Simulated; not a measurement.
How long does CCSD(T) take for C3H8BF3S?

C3H8BF3S (SMILES [BH3-][S+](C)CC(F)(F)F) has 16 atoms, and is taken here as neutral and with spin multiplicity 1. A run at the CCSD(T)/def2-SVP level (156 basis functions) finished in 65 s, on 4 threads of an Arm Neoverse V1. Every run below took under five minutes.

Neighbour distances include: C–S 1.82 Å, B–S 1.99 Å, C–F 1.34 to 1.35 Å, C–C 1.52 Å. Single points, computed with an electronic-structure code. Each one ran with 4 threads of an Arm Neoverse V1.

Method   Basis                       Energy (hartree)  Correlation energy (hartree)  Wall time  Notes
MP2      def2-TZVPP (371 functions)  −840.54300        −1.56334                      12 s       12 frozen orbitals
CCSD(T)  def2-SVP (156 functions)    −839.61708        −1.31334                      65 s       12 frozen orbitals

No ratio is drawn from the two times, since the runs differ in settings.

Another geometry was used too. Neighbour distances include: C–S 1.82 to 1.83 Å, B–S 1.97 Å, C–F 1.34 Å, C–C 1.52 Å. Single point, run with an electronic-structure code. Settings: def2-SVP (156 functions); no search from other starts. r²SCAN-D4 took 2.2 s on 4 threads of an Arm Neoverse V1. Result: energy −840.99730 hartree.

The CCSD(T)/def2-SVP run was launched with:
    dft run input.yaml --threads 4 --pin off --max-ram 7830MiB --events-out events.jsonl --progress --plain --runs-dir runs

Each time is the wall time of a single run on a shared host, where other jobs can slow it. The program was a development build of December 2026, and later builds may differ in speed. Unless noted, its times include a search for a lower state from other starts. Results belong to these settings; their convergence is not shown here.
